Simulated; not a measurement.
# The cost of calculations on GaNH4OCl2

GaNH4OCl2 has 9 atoms, and is taken here as neutral and with spin multiplicity 1. A geometry optimisation at the PBE0/def2-SVP level (116 basis functions) finished in 27 s, on 4 threads of an Arm Neoverse V2.

Neighbour distances at the start: Ga–Cl 2.13 to 2.14 Å, Ga–O 1.79 Å, O–H 0.96 Å, N–H 1.02 to 1.04 Å. No bond of normal length joins GaHOCl2 and NH3, which come within 2.22 Å. Geometry optimisation, run with an electronic-structure code. Settings: def2-SVP (116 functions). PBE0 took 27 s on 4 threads of an Arm Neoverse V2. Result: energy −2976.49206 hartree, dipole 5.03 D.

Neighbour distances at the start: Ga–Cl 2.14 to 2.22 Å, Ga–O 1.79 Å, O–H 0.98 Å, N–H 1.03 to 1.04 Å. No bond of normal length joins GaHOCl2 and NH3, which come within 2.58 Å. Geometry optimisation, run with an electronic-structure code. Settings: def2-SVP (116 functions). PBE took 21 s on 4 threads of an Arm Neoverse V2. Result: energy −2976.36446 hartree, dipole 4.93 D.

The PBE0 run was launched with `dft run input.yaml --threads 4 --pin off --max-ram 5120MiB --backend cpu --events-out ev --progress --plain --runs-dir out`.

Each time is the wall time of a single run on a host shared with other jobs, which makes it rough. The program was a development build of December 2026, and later builds may differ in speed. Unless noted, its times include a search for a lower state from other starts. Results belong to these settings; their convergence is not shown here.
